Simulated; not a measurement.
# How long does B3LYP take for GaSiNH6Cl2?

GaSiNH6Cl2 has 11 atoms, and is taken here as neutral and with spin multiplicity 1. A geometry optimisation at the B3LYP/def2-SVP level (130 basis functions) needed 78 s, on 4 threads of an Arm Neoverse N1. Every run below took under five minutes.

Neighbour distances at the start: Ga–Cl 2.15 Å, Ga–N 1.88 Å, Si–H 1.45 to 1.49 Å, N–H 1.02 Å. No bond of normal length joins GaNH2Cl2 and SiH4, which come within 2.32 Å. Geometry optimisation, run with an electronic-structure code. Settings: def2-SVP (130 functions). B3LYP took 78 s on 4 threads of an Arm Neoverse N1. Result: energy −3192.65419 hartree, dipole 2.72 D.

Neighbour distances at the start: Ga–Cl 2.11 to 2.12 Å, Ga–N 1.88 Å, Si–H 1.49 to 1.51 Å, N–H 1.03 Å. No bond of normal length joins GaNH2Cl2 and SiH4, which come within 2.26 Å. Geometry optimisation, run with an electronic-structure code. Settings: def2-SVP (130 functions). LDA took 15 s on 4 threads of an Intel Xeon at 2.6 GHz (Ice Lake). Result: energy −3184.88149 hartree, dipole 2.97 D.

The B3LYP run was launched with `dft run input.yaml --threads 4 --pin off --max-ram 5120MiB --backend cpu --events-out ev --progress --plain --runs-dir out`.

Each time is the wall time of a single run on a shared host, where other jobs can slow it. The times of the program are those of a development build of December 2026. Unless noted, its times include a search for a lower state from other starts. The results hold for the settings shown, and need not be converged.
